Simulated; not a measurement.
# Timings for TiFeH2: PBE and r²SCAN

The system is a crystal of composition TiFeH2. A run at the r²SCAN level (8 atoms, 8×8×12 k mesh) took 7.5 min, on 2 threads of an Arm Neoverse N1. Every run below took under ten minutes.

Cell: 8 atoms, space group Cmmm, edges of 4.666, 4.666 and 2.784 Å, angles of 90°, 90° and 97.7°, 7.51 Å³ per atom. Single points with forces, populations and fields on a grid, computed with an electronic-structure code. Settings: plane waves to 500 eV with PAW; an 8×8×12 k mesh; spin-polarised. Each run used 2 threads of an Arm Neoverse N1.
- PBE (started from an earlier run; also DOS): 92 s; no gap, largest force 0.318 eV/Å
- r²SCAN (also stress and Bader charges): 7.5 min; no gap, pressure 4.7 GPa, largest force 0.719 eV/Å

No cost ratio is given, since the runs differ in settings.

The r²SCAN run was launched with `dft run input.yaml --threads 2 --pin off --max-ram 4096MiB --backend cpu --events-out ev --progress --plain --runs-dir out`.

Each time is the wall time of a single run on a shared host, where other jobs can slow it. The program was a development build of December 2026, and later builds may differ in speed. With spin, its times can include a search for a lower state. Results belong to these settings; their convergence is not shown here.
